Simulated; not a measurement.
Timings for C4H5N: HF and r²SCAN

C4H5N (SMILES N=C1C=CC1) has 10 atoms, and is taken here as neutral and with spin multiplicity 1. A run at the r²SCAN-D4/def2-SVP level (95 basis functions) took 1.4 s, on 4 threads of an Intel Xeon Platinum 8259CL (Cascade Lake).

Neighbour distances: C–N 1.25 Å, C–C 1.34 to 1.54 Å, N–H 1.02 Å, C–H 1.07 to 1.09 Å. Single points, run with an electronic-structure code. Hardware for each run: 4 threads of an Intel Xeon Platinum 8259CL (Cascade Lake).

Method     Basis                    Energy (hartree)  Wall time  Notes
r²SCAN-D4  def2-SVP (95 functions)  −209.82497        1.4 s      no search from other starts
HF         STO-3G (30 functions)    −206.15388        0.20 s

No cost ratio is given, since the runs differ in settings.

The r²SCAN-D4/def2-SVP run was launched with:
    dft run input.yaml --threads 4 --pin off --max-ram 8700MiB --events-out events.jsonl --progress --plain --runs-dir runs

Each time is the wall time of a single run on a host shared with other jobs, which makes it rough. The times of the program are those of a development build of December 2026. Unless noted, its times include a search for a lower state from other starts. The results hold for the settings shown, and need not be converged.
